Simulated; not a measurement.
# The cost of calculations on C3H9FO2Si

C3H9FO2Si (SMILES CC(CF)[SiH](O)O) has 16 atoms, and is taken here as neutral and with spin multiplicity 1. A run at the CCSD(T)/def2-SVP level (147 basis functions) finished in 10 s, on 4 threads of an Intel Xeon 6975P-C (Granite Rapids).

Neighbour distances include: Si–O 1.66 Å, Si–C 1.89 Å, C–F 1.41 Å, C–C 1.52 to 1.53 Å. Single points, computed with an electronic-structure code. Each one ran with 4 threads of an Intel Xeon 6975P-C (Granite Rapids).

| Method | Basis | Energy (hartree) | Correlation energy (hartree) | HOMO–LUMO gap (eV) | Dipole (D) | Wall time | Notes |
| --- | --- | --- | --- | --- | --- | --- | --- |
| PBE0 | def2-SVPD (225 functions) | −658.75858 | – | 8.40 | 1.66 | 3.6 s | also forces |
| MP2 | def2-TZVPP (354 functions) | −658.59603 | −1.37457 | – | – | 5.4 s | 11 frozen orbitals |
| CCSD(T) | def2-SVP (147 functions) | −657.83191 | −1.16896 | – | – | 10 s | 11 frozen orbitals |

No ratio to PBE0/def2-SVPD is drawn for MP2/def2-TZVPP or CCSD(T)/def2-SVP, since the runs differ in settings.

Another geometry was used too. Neighbour distances include: Si–O 1.62 to 1.63 Å, Si–C 1.91 Å, C–F 1.39 Å, C–C 1.52 to 1.53 Å. Single point, run with an electronic-structure code. Settings: def2-SVP (147 functions); no search from other starts. r²SCAN-D4 took 0.98 s on 4 threads of an Intel Xeon 6975P-C (Granite Rapids). Result: energy −659.02244 hartree.

The CCSD(T)/def2-SVP run was launched with `dft run input.yaml --threads 4 --pin off --max-ram 7830MiB --events-out events.jsonl --progress --plain --runs-dir runs`.

Each time is the wall time of a single run on a shared host, where other jobs can slow it. The times of the program are those of a development build of December 2026. Unless noted, its times include a search for a lower state from other starts. Results belong to these settings; their convergence is not shown here.
